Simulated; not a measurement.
# What HF and r²SCAN cost for C2H8BNNa

C2H8BNNa has 13 atoms, and is taken here with a charge of +1 and with spin multiplicity 1. A run at the r²SCAN-D4/def2-SVP level (111 basis functions) needed 2.1 s, on 2 threads of an Arm Neoverse V1. Every run below took under ten seconds.

Neighbour distances include: C–C 1.32 Å, B–N 1.36 Å, N–H 1.01 Å, C–H 1.08 Å. No bond of normal length joins C2H4, BNH4 and Na, which come within 2.76 Å. Single points, run with an electronic-structure code. Each run used 2 threads of an Arm Neoverse V1.
- r²SCAN-D4 (def2-SVP, 111 functions; no search from other starts): 2.1 s; energy −322.43049 hartree
- HF (STO-3G, 37 functions): 0.14 s; energy −317.35046 hartree

No cost ratio is given, since the runs differ in settings.

The r²SCAN-D4/def2-SVP run was launched with `dft run input.yaml --threads 2 --pin off --max-ram 4350MiB --events-out events.jsonl --progress --plain --runs-dir runs`.

Times are wall-clock times, each measured once on a shared host, where other jobs can slow it. The program was a development build of December 2026, and later builds may differ in speed. Unless noted, its times include a search for a lower state from other starts. Results belong to these settings; their convergence is not shown here.
